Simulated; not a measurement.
# The cost of calculations on C2H7GeNa

C2H7GeNa has 11 atoms, and is taken here as neutral and with spin multiplicity 1. A run at the CCSD(T)/def2-SVP level (110 basis functions) finished in 19 s, on 2 threads of an Arm Neoverse V1. Every run below took under a minute.

Neighbour distances include: Na–Ge 2.84 Å, Ge–C 2.06 Å, Na–C 2.72 Å, C–C 1.53 Å. Single points, run with an electronic-structure code. Hardware for each run: 2 threads of an Arm Neoverse V1.

| Method | Basis | Energy (hartree) | Correlation energy (hartree) | Wall time | Notes |
| --- | --- | --- | --- | --- | --- |
| MP2 | def2-TZVPP (240 functions) | −2317.84187 | −0.80354 | 8.7 s | 12 frozen orbitals |
| CCSD(T) | def2-SVP (110 functions) | −2317.22979 | −0.60143 | 19 s | 12 frozen orbitals |

No ratio is drawn from the two times, since the runs differ in settings.

The CCSD(T)/def2-SVP run was launched with `dft run input.yaml --threads 2 --pin off --max-ram 4350MiB --events-out events.jsonl --progress --plain --runs-dir runs`.

Times are wall-clock times, each measured once on a shared host, where other jobs can slow it. The times of the program are those of a development build of December 2026. Unless noted, its times include a search for a lower state from other starts. The results hold for the settings shown, and need not be converged.
